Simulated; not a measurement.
# Timings for AlAs: PBEsol and PBE0

The system is a periodic cell of composition AlAs. A run at the PBE0 level (64 atoms, 1×1×1 shifted k mesh) finished in 9.4 min, on 7 threads of an Arm Neoverse V2.

Cell: 64 atoms, space group P1, edges of 11.348 Å, angles of 90°, 22.83 Å³ per atom. Single points with forces, populations and analysis of states, run with an electronic-structure code. Settings: plane waves to 420 eV with PAW; a 1×1×1 shifted k mesh; no spin polarisation; symmetry off. Each one ran with 7 threads of an Arm Neoverse V2.

| Method | Gap (eV) | Largest force (eV/Å) | Wall time | Notes |
| --- | --- | --- | --- | --- |
| PBEsol | 1.64 | 3.714 | 48 s | also stress |
| PBE0 | 3.07 | 3.935 | 9.4 min |  |

No ratio is drawn from the two times, since the runs differ in settings. From PBEsol to PBE0 the gap goes from 1.64 to 3.07 eV. The forces show that the atoms are well away from equilibrium.

Times are wall-clock times, each measured once on a host shared with other jobs, which makes it rough. The times of the program are those of a development build of December 2026. Gaps are read on the k mesh, which can miss the band edges. Results belong to these settings; their convergence is not shown here.
